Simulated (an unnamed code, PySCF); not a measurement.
# How long does CCSD(T) take for C6H9S2?

C6H9S2 (SMILES CC(C)[c+]1sccs1) has 17 atoms, and is taken here with a charge of +1 and with spin multiplicity 1. A run at the CCSD(T)/def2-SVP level (165 basis functions) finished in 59 s in the unnamed code, on 4 threads of an Arm Neoverse V1.

Neighbour distances: C–S 1.69 to 1.72 Å, C–C 1.34 to 1.53 Å, C–H 1.08 to 1.09 Å. NMR calculations, computed with PySCF 2.14.0 (with in-house routines). Settings: density fitting. Each one ran with 1 thread of an Arm Neoverse V1.
- revPBE (pcSseg-1, 195 functions; also field gradients and a triplet excitation): mean C shielding 76.8 ppm, mean H shielding 28.06 ppm, HOMO–LUMO gap 3.66 eV
- PBE0 (def2-SVPD, 246 functions; also fields on a grid): mean C shielding 92.0 ppm, mean H shielding 28.20 ppm, HOMO–LUMO gap 5.49 eV

Another geometry was used too. Neighbour distances: C–S 1.70 to 1.73 Å, C–C 1.37 to 1.54 Å, C–H 1.10 to 1.11 Å. Single points, computed with the unnamed code. Each run used 4 threads of an Arm Neoverse V1.
- MP2 (def2-TZVPP, 396 functions; 16 frozen orbitals): 16 s; energy −1028.70493 hartree, correlation energy −1.33903 hartree
- CCSD(T) (def2-SVP, 165 functions; 16 frozen orbitals): 59 s; energy −1028.03240 hartree, correlation energy −1.20681 hartree

No ratio is drawn from the two times, since the runs differ in settings.

Neighbour distances: C–S 1.69 to 1.72 Å, C–C 1.34 to 1.53 Å, C–H 1.08 to 1.09 Å. Single point, computed with the unnamed code. Settings: def2-SVP (165 functions); no search from other starts. r²SCAN-D4 took 2.8 s on 4 threads of an Arm Neoverse V1. Result: energy −1029.56934 hartree.

The CCSD(T)/def2-SVP run was launched with `dft run input.yaml --threads 4 --pin off --max-ram 7830MiB --events-out events.jsonl --progress --plain --runs-dir runs`.

Times are wall-clock times, each measured once on a shared host, where other jobs can slow it. The times of the unnamed code are those of a development build of December 2026. Unless noted, its times include a search for a lower state from other starts. The results hold for the settings shown, and need not be converged.
